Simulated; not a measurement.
# Timings for Zn2O2: PBE, B2PLYP and more

Zn2O2 has 4 atoms, and is taken here with a charge of −1 and with spin multiplicity 4, which need not be its ground state. A run at the B2PLYP/def2-TZVPPD level needed 4.0 min, on 4 threads of an Intel Xeon at 2.5 GHz (Skylake/Cascade Lake).

Neighbour distances: Zn–O 1.75 to 1.81 Å. Single points, run with an electronic-structure code. Settings: def2-TZVPPD; unrestricted. Each run used 4 threads of an Intel Xeon at 2.5 GHz (Skylake/Cascade Lake).

| Method | Energy (hartree) | Wall time | Notes |
| --- | --- | --- | --- |
| PBE-D4 | −3708.55955 | 2.5 min |  |
| r²SCAN-D4 | −3709.14271 | 3.2 min |  |
| B3LYP-D4 | −3709.34227 | 3.7 min |  |
| PBE0-D4 | −3708.57763 | 7.6 min |  |
| ωB97M-V | −3708.99155 | 11 min |  |
| B2PLYP | −3708.58199 | 4.0 min | 20 frozen orbitals |

No ratio to PBE-D4 is drawn for the higher levels, because of searches for a lower state.

The B2PLYP run was launched with `dft run input.yaml --threads 4 --pin off --max-ram 10240MiB --backend cpu --events-out ev --progress --plain --runs-dir out`.

Each time is the wall time of a single run on a shared host, where other jobs can slow it. The times of the program are those of a development build of December 2026. Unless noted, its times include a search for a lower state from other starts. Results belong to these settings; their convergence is not shown here.
